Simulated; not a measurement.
# What HF and r²SCAN cost for CHMgN

CHMgN has 4 atoms, and is taken here as neutral and with spin multiplicity 1. A run at the r²SCAN-D4/def2-SVP level (51 basis functions) finished in 2.5 s, on 1 thread of an AMD EPYC (Zen 3).

Neighbour distances: Mg–N 2.06 Å, C–N 1.18 Å, C–H 1.08 Å. Single points, computed with an electronic-structure code. Hardware for each run: 1 thread of an AMD EPYC (Zen 3).

| Method | Basis | Energy (hartree) | Wall time | Notes |
| --- | --- | --- | --- | --- |
| r²SCAN-D4 | def2-SVP (51 functions) | −293.24179 | 2.5 s | no search from other starts |
| HF | STO-3G (20 functions) | −288.65600 | 0.26 s |  |

No cost ratio is given, since the runs differ in settings.

The r²SCAN-D4/def2-SVP run was launched with `dft run input.yaml --threads 1 --pin off --max-ram 2610MiB --events-out events.jsonl --progress --plain --runs-dir runs`.

Times are wall-clock times, each measured once on a shared host, where other jobs can slow it. The program was a development build of December 2026, and later builds may differ in speed. Unless noted, its times include a search for a lower state from other starts. The results hold for the settings shown, and need not be converged.
